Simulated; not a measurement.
# What PBE and CCSD(T) cost for C6H15ClO3Si

C6H15ClO3Si has 26 atoms, and is taken here as neutral and with spin multiplicity 1. A run at the CCSD(T)/def2-TZVP level (424 basis functions) took 35 s, on one NVIDIA H100 GPU and 4 threads of an AMD EPYC 7R13 (Zen 3). Every run below took under a minute.

Neighbour distances include: Si–Cl 2.06 Å, Si–O 1.63 to 1.64 Å, C–O 1.41 to 1.42 Å, C–C 1.51 Å. Single points, computed with an electronic-structure code. Each run used one NVIDIA H100 GPU and 4 threads of an AMD EPYC 7R13 (Zen 3).

| Method | Basis | Energy (hartree) | Dipole (D) | Wall time | Notes |
| --- | --- | --- | --- | --- | --- |
| LDA | def2-TZVPP | −1206.95240 | 2.19 | 7.5 s | also forces |
| PBE-D4 | def2-TZVPP | −1212.55038 | 2.11 | 5.8 s | also forces |
| B97M-V | def2-TZVPP | −1213.19398 | 2.11 | 8.1 s | also forces |
| r²SCAN-D4 | def2-TZVPP | −1213.13988 | 2.20 | 6.5 s | also forces |
| B3LYP-D4 | def2-TZVPP | −1213.52967 | 2.19 | 5.4 s | also forces |
| PBE0-D4 | def2-TZVPP | −1212.65735 | 2.20 | 5.7 s | also forces |
| ωB97M-V | def2-TZVPP | −1213.21041 | 2.20 | 7.5 s | also forces |
| PBE-QIDH | def2-TZVPP | −1212.41430 | – | 7.5 s |  |
| MP2 | def2-TZVPP | −1211.43566 | – | 4.3 s |  |
| CCSD(T) | def2-TZVP (424 functions) | −1211.56356 | – | 35 s |  |

No ratio to PBE-D4/def2-TZVPP is drawn for the higher levels, because of different settings or a GPU on a shared host.

Times are wall-clock times, each measured once on a host shared with other jobs, which makes it rough. Other jobs may have used the GPU too. The program was a development build of December 2026, and later builds may differ in speed. Unless noted, its times include a search for a lower state from other starts. The results hold for the settings shown, and need not be converged.
